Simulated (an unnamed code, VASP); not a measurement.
How long does r²SCAN take for CaB2C2?

The system is a crystal of composition CaB2C2. A relaxation of cell and atoms at the r²SCAN+rVV10 level (10 atoms, 6×6×6 k mesh) needed 49 s in the unnamed code, on 4 threads of an Arm Neoverse V1.

Starting cell: 10 atoms, space group Cmmm, edges of 4.751, 4.751 and 4.765 Å, angles of 90°, 90° and 121°, 9.22 Å³ per atom. Relaxation of cell and atoms, run with the unnamed code. Settings: plane waves to 500 eV with PAW; a 6×6×6 k mesh; no spin polarisation. r²SCAN+rVV10 took 49 s on 4 threads of an Arm Neoverse V1. Result: relaxed volume 9.31 Å³/atom, no gap.

The cell is the same as at the start above. Single point with forces and stress, run with VASP 6.6.1. Settings: plane waves to 600 eV with PAW (B, C, Ca_sv); a 6×6×4 k mesh; no spin polarisation; PBEsol. Result: no gap, pressure 0.5 GPa, largest force 0.026 eV/Å.

The r²SCAN+rVV10 run was launched with:
    dft run input.yaml --threads 4 --pin off --max-ram 4608MiB --backend cpu --events-out ev --progress --plain --runs-dir out

Each time is the wall time of a single run on a host shared with other jobs, which makes it rough. The unnamed code was a development build of December 2026, and later builds may differ in speed. The results hold for the settings shown, and need not be converged.
